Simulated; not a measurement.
# The cost of calculations on C2H5BK

C2H5BK has 9 atoms, and is taken here as neutral and with spin multiplicity 2. A run at the CCSD(T)/def2-SVP level (91 basis functions) took 34 s, on 2 threads of an Arm Neoverse N1.

Neighbour distances include: K–C 2.87 to 2.94 Å, K–B 2.84 Å, C–C 1.40 Å, B–C 1.53 Å. Single points, run with an electronic-structure code. Settings: unrestricted. Each one ran with 2 threads of an Arm Neoverse N1.

| Method | Basis | Energy (hartree) | Correlation energy (hartree) | Dipole (D) | Wall time | Notes |
| --- | --- | --- | --- | --- | --- | --- |
| PBE0 | def2-TZVPD (192 functions) | −703.68699 | – | 9.03 | 19 s | also forces |
| MP2 | def2-TZVPP (196 functions) | −703.08881 | −0.60399 | – | 14 s | 8 frozen orbitals |
| CCSD(T) | def2-SVP (91 functions) | −702.76867 | −0.47285 | – | 34 s | 8 frozen orbitals |

No ratio to PBE0/def2-TZVPD is drawn for MP2/def2-TZVPP or CCSD(T)/def2-SVP, since the runs differ in settings.

The CCSD(T)/def2-SVP run was launched with `dft run input.yaml --threads 2 --pin off --max-ram 4350MiB --events-out events.jsonl --progress --plain --runs-dir runs`.

Each time is the wall time of a single run on a shared host, where other jobs can slow it. The program was a development build of December 2026, and later builds may differ in speed. Unless noted, its times include a search for a lower state from other starts. The results hold for the settings shown, and need not be converged.
